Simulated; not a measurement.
# V2O6 at 8 levels of theory: results, times and hardware

V2O6 has 8 atoms, and is taken here as neutral and with spin multiplicity 1. A run at the CCSD(T)/def2-SVP level (146 basis functions) finished in 1.7 min, on 4 threads of an Intel Xeon Platinum 8488C (Sapphire Rapids), building on an earlier run. Every run below took under five minutes.

Neighbour distances: V–V 2.36 Å, V–O 1.75 to 1.97 Å, O–O 1.42 to 1.44 Å. Single points, run with an electronic-structure code. Settings: no search from other starts; started from an earlier run. Hardware for each run: 4 threads of an Intel Xeon Platinum 8488C (Sapphire Rapids).

| Method | Basis | Energy (hartree) | Correlation energy (hartree) | HOMO–LUMO gap (eV) | Dipole (D) | Wall time | Notes |
| --- | --- | --- | --- | --- | --- | --- | --- |
| BLYP-D4 | def2-TZVP (276 functions) | −2339.53715 | – | 0.24 | – | 3.6 s |  |
| PBE-D4 | def2-TZVP (276 functions) | −2338.60386 | – | 0.19 | 2.16 | 4.4 s | also forces |
| r²SCAN-D4 | def2-TZVP (276 functions) | −2339.18015 | – | 0.55 | – | 6.0 s |  |
| HF | def2-TZVP (276 functions) | −2334.78731 | – | 11.66 | – | 16 s |  |
| HSE06-D4 | def2-TZVP (276 functions) | −2338.45247 | – | 2.05 | – | 8.5 s |  |
| PBE0-D4 | def2-TZVP (276 functions) | −2338.48587 | – | 2.84 | – | 11 s |  |
| MP2 | def2-TZVP (276 functions) | −2337.05120 | −2.26386 | – | – | 47 s | 16 frozen orbitals |
| CCSD(T) | def2-SVP (146 functions) | −2335.86255 | −1.91944 | – | – | 1.7 min | 16 frozen orbitals |

No ratio to PBE-D4/def2-TZVP is drawn for the higher levels, since the runs differ in settings. The T1 diagnostic reaches 0.064, so coupled cluster is less dependable here than usual.

The CCSD(T)/def2-SVP run was launched with `dft run in.yaml --threads 4 --pin off --events-out ev --progress --plain --max-ram 4787MiB`.

Times are wall-clock times, each measured once on a shared host, where other jobs can slow it. The times of the program are those of a development build of December 2026. The results hold for the settings shown, and need not be converged.
